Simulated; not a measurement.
Co5: results and run times by method

Co5 has 5 atoms, and is taken here as neutral and with spin multiplicity 10, which need not be its ground state. A run at the MP2/def2-TZVP level (225 basis functions) needed 5.2 min, on 4 threads of an Arm Neoverse V2, building on an earlier run. Every run below took under ten minutes.

Neighbour distances: Co–Co 2.05 to 2.22 Å. Single points, computed with an electronic-structure code. Settings: def2-TZVP (225 functions); unrestricted; no search from other starts; started from an earlier run. Hardware for each run: 4 threads of an Arm Neoverse V2.

Method   Energy (hartree)  Correlation energy (hartree)  Dipole (D)  Wall time  Notes
PBE-D4   −6912.78140       –                             0.18        50 s       also forces
PBE0-D4  −6912.61559       –                             –           4.1 min
MP2      −6909.43565       −2.88468                      –           5.2 min    25 frozen orbitals

No ratio to PBE-D4 is drawn for PBE0-D4 or MP2, since the runs differ in settings. ⟨S²⟩ of the unrestricted determinant reaches 25.88, against 24.75 for a pure spin state.

The MP2 run was launched with:
    dft run in.yaml --threads 4 --pin off --events-out ev --progress --plain --max-ram 4787MiB

Each time is the wall time of a single run on a host shared with other jobs, which makes it rough. The program was a development build of December 2026, and later builds may differ in speed. The results hold for the settings shown, and need not be converged.
